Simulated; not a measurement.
# How long does CCSD(T) take for C5H5B?

C5H5B (SMILES BCC#CC#C) has 11 atoms, and is taken here as neutral and with spin multiplicity 1. A run at the CCSD(T)/def2-SVP level (109 basis functions) finished in 5.7 s, on 2 threads of an Intel Xeon 6975P-C (Granite Rapids). Every run below took under ten seconds.

Neighbour distances: C–C 1.23 to 1.45 Å, B–C 1.57 Å, C–H 1.08 to 1.12 Å, B–H 1.21 to 1.22 Å. Single points, run with an electronic-structure code. Each one ran with 2 threads of an Intel Xeon 6975P-C (Granite Rapids).
- MP2 (def2-TZVPP, 256 functions; 6 frozen orbitals): 3.9 s; energy −217.73139 hartree, correlation energy −0.87012 hartree
- CCSD(T) (def2-SVP, 109 functions; 6 frozen orbitals): 5.7 s; energy −217.41948 hartree, correlation energy −0.79599 hartree

No cost ratio is given, since the runs differ in settings.

Another geometry was used too. Neighbour distances: C–C 1.20 to 1.44 Å, B–C 1.57 Å, C–H 1.05 to 1.10 Å, B–H 1.17 Å. Single point, computed with an electronic-structure code. Settings: def2-SVP (109 functions); no search from other starts. r²SCAN-D4 took 1.6 s on 2 threads of an Intel Xeon at 2.7 GHz. Result: energy −217.92629 hartree.

The CCSD(T)/def2-SVP run was launched with `dft run input.yaml --threads 2 --pin off --max-ram 5220MiB --events-out events.jsonl --progress --plain --runs-dir runs`.

Times are wall-clock times, each measured once on a shared host, where other jobs can slow it. The program was a development build of December 2026, and later builds may differ in speed. Unless noted, its times include a search for a lower state from other starts. The results hold for the settings shown, and need not be converged.
